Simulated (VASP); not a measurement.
# How long does HSE06 take for ThAs?

The system is a crystal of composition ThAs. A run at the HSE06 level (4 atoms, 4×4×6 k mesh) needed 2.4 h in VASP, with 1 MPI rank on an Intel Xeon.

Cell: 4 atoms, space group P4/nmm, edges of 5.687, 5.687 and 4.124 Å, angles of 90°, 33.34 Å³ per atom. Single points with forces and stress, run with VASP 6.6.1. Settings: no spin polarisation. Hardware for each run: 1 MPI rank on an Intel Xeon.

| Method | Basis | k mesh | Gap (eV) | Pressure (GPa) | Largest force (eV/Å) | Wall time |
| --- | --- | --- | --- | --- | --- | --- |
| PBE | PAW (As, Th), 500 eV | 6×6×8 | none | −4.2 | 0.012 | 2.0 min |
| r²SCAN | PAW (As, Th), 800 eV | 6×6×8 | none | −4.4 | 0.036 | 16 min |
| HSE06 | PAW (As, Th), 400 eV | 4×4×6 | none | −5.1 | 0.194 | 2.4 h |

No ratio to PBE is drawn for r²SCAN or HSE06, since the runs differ in settings. The times of r²SCAN and HSE06 include a first step with PBE, which took 4.2 min and 52 s.

Each step of the HSE06 run was launched with `mpirun -np 1 vasp_std > vasp.out`.

Times are wall-clock times, each measured once on a host shared with other jobs, which makes it rough. The results hold for the settings shown, and need not be converged.
